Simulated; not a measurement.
# How long does r²SCAN take for RbTl2N?

The system is a crystal of composition RbTl2N. A run at the r²SCAN level (8 atoms, 6×6×6 k mesh) took 3.3 min, on 1 thread of an Intel Xeon at 2.5 GHz (Skylake/Cascade Lake).

Cell: 8 atoms, space group Cmcm, edges of 7.149, 7.149 and 6.570 Å, angles of 90°, 90° and 90.7°, 41.97 Å³ per atom. Single points with forces and stress, run with an electronic-structure code. Settings: a 6×6×6 k mesh; no spin polarisation. Hardware for each run: 1 thread of an Intel Xeon at 2.5 GHz (Skylake/Cascade Lake).

| Method | Basis | Gap (eV) | Pressure (GPa) | Largest force (eV/Å) | Wall time | Notes |
| --- | --- | --- | --- | --- | --- | --- |
| PBE | PAW, 420 eV | none | 0.0 | 0.001 | 8.0 min | also bands on a path, DOS, Bader charges, populations and fields on a grid |
| r²SCAN | PAW, 500 eV | 0.24 | −0.9 | 0.305 | 3.3 min |  |

No ratio is drawn from the two times, since the runs differ in settings.

The r²SCAN run was launched with `dft run input.yaml --threads 1 --pin off --max-ram 2560MiB --backend cpu --events-out ev --progress --plain --runs-dir out`.

Times are wall-clock times, each measured once on a shared host, where other jobs can slow it. The times of the program are those of a development build of December 2026. Gaps are read on the k mesh, which can miss the band edges. Results belong to these settings; their convergence is not shown here.
